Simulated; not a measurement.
# What PBE and CCSD(T) cost for CH7FOSi

CH7FOSi has 11 atoms, and is taken here as neutral and with spin multiplicity 1. A run at the CCSD(T)/def2-TZVPP level (233 basis functions) finished in 92 s, on 4 threads of an Arm Neoverse V1.

Neighbour distances include: Si–F 1.60 Å, Si–O 1.62 Å, C–O 1.41 Å, Si–H 1.47 to 1.48 Å. No bond of normal length joins CH5FOSi and H2, which come within 2.63 Å. The geometry need not be a minimum. Single points, run with an electronic-structure code. Each run used 4 threads of an Arm Neoverse V1.

| Method | Basis | Energy (hartree) | Correlation energy (hartree) | HOMO–LUMO gap (eV) | Wall time | Notes |
| --- | --- | --- | --- | --- | --- | --- |
| LDA | def2-TZVPP (233 functions) | −504.28196 | – | – | 0.95 s |  |
| PBE-D4 | def2-TZVPP (233 functions) | −506.65706 | – | – | 1.4 s |  |
| B97M-V | def2-TZVPP (233 functions) | −506.91347 | – | – | 7.0 s |  |
| r²SCAN-D4 | def2-TZVPP (233 functions) | −506.91687 | – | – | 2.9 s |  |
| HF | STO-3G (31 functions) | −498.94381 | – | – | 0.10 s |  |
| B3LYP-D4 | def2-TZVPP (233 functions) | −507.09236 | – | – | 1.8 s |  |
| PBE0-D4 | def2-TZVPP (233 functions) | −506.69675 | – | 9.58 | 1.9 s |  |
| ωB97M-V | def2-TZVPP (233 functions) | −506.94223 | – | – | 6.5 s |  |
| B2PLYP | def2-TZVPP (233 functions) | −506.78811 | – | – | 3.6 s | 8 frozen orbitals |
| MP2 | def2-QZVPP (451 functions) | −506.26312 | −0.88267 | – | 15 s | 8 frozen orbitals |
| RPA@PBE | def2-TZVPP (233 functions) | −506.64655 | −1.34100 | – | 3.6 s | 8 frozen orbitals |
| CCSD(T) | def2-TZVPP (233 functions) | −506.23937 | −0.87979 | – | 92 s | 8 frozen orbitals |

With matching settings and hardware, B2PLYP/def2-TZVPP took about 2.5 times as long as PBE-D4/def2-TZVPP, RPA@PBE/def2-TZVPP about 2.5 times and CCSD(T)/def2-TZVPP about 63 times. No ratio to PBE-D4/def2-TZVPP is drawn for MP2/def2-QZVPP, since the runs differ in settings.

The CCSD(T)/def2-TZVPP run was launched with `dft run in.yaml --threads 4 --pin off --events-out ev --progress --plain --max-ram 9574MiB`.

Each time is the wall time of a single run on a shared host, where other jobs can slow it. The times of the program are those of a development build of December 2026. Unless noted, its times include a search for a lower state from other starts. The results hold for the settings shown, and need not be converged.
